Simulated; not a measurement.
# Timings for Hf2B: PBE and r²SCAN

The system is a crystal of composition Hf2B. A run at the r²SCAN level (3 atoms, 12×12×12 k mesh) needed 36 s, on 1 thread of an Intel Xeon Platinum 8259CL (Cascade Lake). Every run below took under five minutes.

Cell: 3 atoms, space group R-3m, edges of 5.643 Å, angles of 35.2°, 17.82 Å³ per atom. Single points with forces and stress, computed with an electronic-structure code. Settings: a 12×12×12 k mesh; no spin polarisation. Hardware for each run: 1 thread of an Intel Xeon Platinum 8259CL (Cascade Lake).
- PBE (plane waves to 420 eV with PAW; also bands on a path, DOS, Bader charges, populations and fields on a grid): 88 s; no gap, pressure 0.0 GPa, largest force 0.000 eV/Å
- r²SCAN (plane waves to 500 eV with PAW): 36 s; no gap, pressure −1.1 GPa, largest force 0.128 eV/Å

No ratio is drawn from the two times, since the runs differ in settings.

The r²SCAN run was launched with `dft run input.yaml --threads 1 --pin off --max-ram 2560MiB --backend cpu --events-out ev --progress --plain --runs-dir out`.

Each time is the wall time of a single run on a host shared with other jobs, which makes it rough. The program was a development build of December 2026, and later builds may differ in speed. The results hold for the settings shown, and need not be converged.
